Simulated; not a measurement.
What BLYP and RPA@PBE cost for Pd3

Pd3 has 3 atoms, and is taken here as neutral and with spin multiplicity 1. A run at the RPA@PBE/def2-TZVP level (120 basis functions) finished in 11 s, on 4 threads of an Arm Neoverse V1, building on an earlier run. Every run below took under a minute.

Neighbour distances: Pd–Pd 2.49 Å. Single points, computed with an electronic-structure code. Hardware for each run: 4 threads of an Arm Neoverse V1.

Method      Basis                      Energy (hartree)  Correlation energy (hartree)  HOMO–LUMO gap (eV)  Wall time  Notes
BLYP-D4     def2-TZVP (120 functions)  −383.66589        –                             0.05                1.6 s      no search from other starts; core potential; started from an earlier run
revPBE-D4   def2-TZVP (120 functions)  −383.92395        –                             0.05                1.4 s      no search from other starts; core potential; started from an earlier run
r²SCAN-D4   def2-TZVP (120 functions)  −383.84565        –                             0.24                3.2 s      no search from other starts; core potential; started from an earlier run
HF          STO-3G (81 functions)      −14667.77733      –                             6.87                5.5 s      no search from other starts
PBE0-D4     def2-TZVP (120 functions)  −383.66584        –                             1.87                8.0 s      core potential; started from an earlier run
r²SCANh-D4  def2-TZVP (120 functions)  −383.77491        –                             1.07                3.7 s      no search from other starts; core potential; started from an earlier run
B2PLYP      def2-TZVP (120 functions)  −383.27147        –                             –                   5.0 s      no frozen orbitals; no search from other starts; core potential; started from an earlier run
MP2         def2-TZVP (120 functions)  −382.46748        −1.42897                      –                   3.5 s      no frozen orbitals; no search from other starts; core potential; started from an earlier run
RPA@PBE     def2-TZVP (120 functions)  −382.96551        −2.02924                      –                   11 s       no frozen orbitals; no search from other starts; core potential; started from an earlier run

No ratio to BLYP-D4/def2-TZVP is drawn for the higher levels, because of different settings or a start from an earlier run.

The RPA@PBE/def2-TZVP run was launched with:
    dft run in.yaml --threads 4 --pin off --events-out ev --progress --plain --max-ram 3916MiB

Each time is the wall time of a single run on a host shared with other jobs, which makes it rough. The times of the program are those of a development build of December 2026. Unless noted, its times include a search for a lower state from other starts. Results belong to these settings; their convergence is not shown here.
